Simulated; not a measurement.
# What PBE and HSE06 cost for NbSi7O16

The system is a supercell of composition NbSi7O16 with a charge of −1 per cell. A run at the HSE06 level (24 atoms, 1×1×1 shifted k mesh) finished in 27 s, on 8 threads of an Arm Neoverse V2, building on an earlier run. Every run below took under a minute.

Cell: 24 atoms, edges of 8.726, 8.726 and 7.186 Å, angles of 65.7°, 65.7° and 48.6°, 15.27 Å³ per atom. Single points with forces, computed with an electronic-structure code. Settings: a 1×1×1 shifted k mesh; spin-polarised; total moment held. Each one ran with 8 threads of an Arm Neoverse V2.

| Method | Basis | Gap (eV) | Largest force (eV/Å) | Net moment (μB) | Wall time | Notes |
| --- | --- | --- | --- | --- | --- | --- |
| PBE | PAW (an earlier set), 550 eV | 0.98 | 0.012 | 2.00 | 3.9 s |  |
| r²SCAN | PAW (an earlier set), 500 eV | 1.53 | 0.625 | 2.00 | 6.9 s |  |
| HSE06 | PAW (an earlier set), 420 eV | 2.53 | 0.791 | 2.00 | 27 s | started from an earlier run; also populations, field gradients and analysis of states |

No ratio to PBE is drawn for r²SCAN or HSE06, since the runs differ in settings.

The HSE06 run was launched with `dft run input.yaml --threads 8 --pin off --max-ram 18841MiB --backend cpu --events-out ev --progress --plain --runs-dir out`.

Each time is the wall time of a single run on a host shared with other jobs, which makes it rough. The program was a development build of December 2026, and later builds may differ in speed. With spin, its times can include a search for a lower state. Gaps lie between the cell's highest filled and lowest empty level on the k mesh. The 1×1×1 mesh is coarse, and a denser one would cost more. Results belong to these settings; their convergence is not shown here.
